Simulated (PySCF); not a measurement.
C7H20BP: results and run times by method

C7H20BP (SMILES [BH3-][P+](C)(C(C)C)C(C)C) has 29 atoms, and is taken here as neutral and with spin multiplicity 1. An NMR calculation at the PBE0/pcSseg-1 level (260 basis functions) finished in 79 s in PySCF, on 1 thread of an Intel Xeon Platinum 8488C (Sapphire Rapids). Every run below took under five minutes.

Neighbour distances include: C–P 1.82 to 1.85 Å, B–P 1.91 Å, C–C 1.52 to 1.53 Å, C–H 1.10 Å. NMR calculations, run with PySCF 2.14.0 (with in-house routines). Settings: pcSseg-1 (260 functions); density fitting. Each one ran with 1 thread of an Intel Xeon Platinum 8488C (Sapphire Rapids).

Method   Mean C shielding (ppm)  Mean H shielding (ppm)  HOMO–LUMO gap (eV)  Wall time  Notes
PBE0     167.5                   30.21                   9.14                79 s       continuum solvent, methanol
ωB97X-D  167.3                   30.37                   12.17               1.8 min

No ratio is drawn from the two times, since the runs differ in settings.

Each time is the wall time of a single run on a host shared with other jobs, which makes it rough. Results belong to these settings; their convergence is not shown here.
